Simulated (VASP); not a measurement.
# Timings for Ga2SnO2: PBE and r²SCAN

The system is a crystal of composition Ga2SnO2. A run at the r²SCAN level (5 atoms, 12×12×4 k mesh) took 24 min in VASP, with 1 MPI rank on an Intel Xeon Platinum 8481C (Sapphire Rapids).

Cell: 5 atoms, space group P-3m1, edges of 3.180, 3.180 and 9.402 Å, angles of 90°, 90° and 120°, 16.47 Å³ per atom. Single points with forces and stress, run with VASP 6.6.1. Settings: a 12×12×4 k mesh; no spin polarisation.

| Method | Basis | Gap (eV) | Pressure (GPa) | Largest force (eV/Å) | Wall time | Hardware |
| --- | --- | --- | --- | --- | --- | --- |
| PBE | PAW (Ga_d, O, Sn_d), 520 eV | none | 0.3 | 0.041 | 5.3 min | 1 MPI rank, Intel Xeon Platinum 8259CL (Cascade Lake) |
| r²SCAN | PAW (Ga_d, O, Sn_d), 660 eV | none | −4.1 | 0.271 | 24 min | 1 MPI rank, Intel Xeon Platinum 8481C (Sapphire Rapids) |

No cost ratio is given, since the runs differ in hardware and settings. The time of r²SCAN includes a first step with PBE, which took 6.2 min.

Each step of the r²SCAN run was launched with `mpirun -np 1 vasp_std > vasp.out`.

Each time is the wall time of a single run on a shared host, where other jobs can slow it. Results belong to these settings; their convergence is not shown here.
